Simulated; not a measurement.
Timings for Si3N2H10O: r²SCAN, CCSD(T) and more

Si3N2H10O (SMILES N[SiH2]O[SiH2]N[SiH3]) has 16 atoms, and is taken here as neutral and with spin multiplicity 1. A run at the CCSD(T)/def2-SVP level (146 basis functions) needed 20 s, on 4 threads of an Arm Neoverse V1. Every run below took under a minute.

Neighbour distances: Si–O 1.68 to 1.69 Å, Si–N 1.73 to 1.75 Å, Si–H 1.50 to 1.51 Å, N–H 1.02 to 1.03 Å. Single points, computed with an electronic-structure code. Each one ran with 4 threads of an Arm Neoverse V1.

Method   Basis                       Energy (hartree)  Correlation energy (hartree)  HOMO–LUMO gap (eV)  Dipole (D)  Wall time  Notes
PBE0     def2-SVPD (215 functions)   −1058.39895       –                             7.65                1.47        6.6 s      also forces
MP2      def2-TZVPP (359 functions)  −1057.72815       −1.03927                      –                   –           9.3 s      18 frozen orbitals
CCSD(T)  def2-SVP (146 functions)    −1057.05233       −0.91719                      –                   –           20 s       18 frozen orbitals

No ratio to PBE0/def2-SVPD is drawn for MP2/def2-TZVPP or CCSD(T)/def2-SVP, since the runs differ in settings.

Another geometry was used too. Neighbour distances: Si–O 1.61 to 1.63 Å, Si–N 1.72 to 1.73 Å, Si–H 1.46 to 1.47 Å, N–H 1.01 Å. Single point, run with an electronic-structure code. Settings: def2-SVP (146 functions); no search from other starts. r²SCAN-D4 took 2.1 s on 4 threads of an Arm Neoverse V1. Result: energy −1058.77139 hartree.

The CCSD(T)/def2-SVP run was launched with:
    dft run input.yaml --threads 4 --pin off --max-ram 7830MiB --events-out events.jsonl --progress --plain --runs-dir runs

Each time is the wall time of a single run on a host shared with other jobs, which makes it rough. The times of the program are those of a development build of December 2026. Unless noted, its times include a search for a lower state from other starts. The results hold for the settings shown, and need not be converged.
